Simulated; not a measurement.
# Si2PH2 at 2 levels of theory: results, times and hardware

Si2PH2 (SMILES [SiH2][Si]#P) has 5 atoms, and is taken here as neutral and with spin multiplicity 2. A run at the r²SCAN-D4/def2-SVP level (64 basis functions) needed 4.2 s, on 1 thread of an Arm Neoverse V1. Every run below took under ten seconds.

Neighbour distances: Si–P 2.03 Å, Si–Si 2.21 Å, Si–H 1.47 Å. Single points, computed with an electronic-structure code. Settings: unrestricted. Hardware for each run: 1 thread of an Arm Neoverse V1.

| Method | Basis | Energy (hartree) | Wall time | Notes |
| --- | --- | --- | --- | --- |
| r²SCAN-D4 | def2-SVP (64 functions) | −921.07711 | 4.2 s | no search from other starts |
| HF | STO-3G (29 functions) | −909.15254 | 0.76 s |  |

No ratio is drawn from the two times, since the runs differ in settings. ⟨S²⟩ of the unrestricted determinant reaches 2.07, against 0.75 for a pure spin state.

The r²SCAN-D4/def2-SVP run was launched with `dft run input.yaml --threads 1 --pin off --max-ram 2610MiB --events-out events.jsonl --progress --plain --runs-dir runs`.

Times are wall-clock times, each measured once on a host shared with other jobs, which makes it rough. The times of the program are those of a development build of December 2026. Unless noted, its times include a search for a lower state from other starts. Results belong to these settings; their convergence is not shown here.
